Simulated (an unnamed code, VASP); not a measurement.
What PBE and r²SCAN cost for NdRh2

The system is a crystal of composition NdRh2. A run at the r²SCAN level (6 atoms, 4×4×4 k mesh) finished in 20 min in VASP, with 1 MPI rank on an AMD EPYC 7R13 (Zen 3).

Starting cell: 6 atoms, space group Fd-3m, edges of 5.381 Å, angles of 60°, 18.36 Å³ per atom. Relaxation of cell and atoms, computed with the unnamed code. Settings: plane waves to 660 eV with PAW (another set); an 8×8×8 k mesh; no spin polarisation; PBE. Result: relaxed volume 18.67 Å³/atom, no gap.

Another cell: 6 atoms, space group Fd-3m, edges of 5.349 Å, angles of 60°, 18.03 Å³ per atom. Single point with populations, computed with VASP 6.6.1. Settings: plane waves to 800 eV with PAW (Nd, Rh_pv); a 4×4×4 k mesh; spin-polarised. r²SCAN took 20 min with 1 MPI rank on an AMD EPYC 7R13 (Zen 3). Result: no gap, pressure 1.7 GPa, net moment 5.98 μB.

The time of r²SCAN includes a first step with PBE, which took 6.4 min. A busy host probably lengthened the run of r²SCAN.

Each step of the r²SCAN run was launched with:
    mpirun -np 1 vasp_std > vasp.out

Times are wall-clock times, each measured once on a shared host, where other jobs can slow it. Some runs may not have reached the lowest state. Results belong to these settings; their convergence is not shown here.
